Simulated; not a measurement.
# Timings for C4H3F2NO: r²SCAN, CCSD(T) and more

C4H3F2NO (SMILES FC(F)c1cnco1) has 11 atoms, and is taken here as neutral and with spin multiplicity 1. A run at the CCSD(T)/def2-SVP level (127 basis functions) finished in 32 s, on 2 threads of an Intel Xeon.

Neighbour distances include: C–F 1.36 Å, C–O 1.35 to 1.36 Å, C–N 1.29 to 1.38 Å, C–C 1.36 to 1.49 Å. Single points, computed with an electronic-structure code. Hardware for each run: 2 threads of an Intel Xeon.

| Method | Basis | Energy (hartree) | Correlation energy (hartree) | Wall time | Notes |
| --- | --- | --- | --- | --- | --- |
| MP2 | def2-TZVPP (290 functions) | −483.12400 | −1.54747 | 20 s | 8 frozen orbitals |
| CCSD(T) | def2-SVP (127 functions) | −482.29138 | −1.29222 | 32 s | 8 frozen orbitals |

No ratio is drawn from the two times, since the runs differ in settings.

Another geometry was used too. Neighbour distances include: C–F 1.35 to 1.36 Å, C–O 1.33 to 1.35 Å, C–N 1.29 to 1.36 Å, C–C 1.37 to 1.49 Å. Single point, run with an electronic-structure code. Settings: def2-SVP (127 functions); no search from other starts. r²SCAN-D4 took 4.2 s on 2 threads of an Intel Xeon. Result: energy −483.26269 hartree.

The CCSD(T)/def2-SVP run was launched with `dft run input.yaml --threads 2 --pin off --max-ram 4350MiB --events-out events.jsonl --progress --plain --runs-dir runs`.

Times are wall-clock times, each measured once on a shared host, where other jobs can slow it. The times of the program are those of a development build of December 2026. Unless noted, its times include a search for a lower state from other starts. The results hold for the settings shown, and need not be converged.
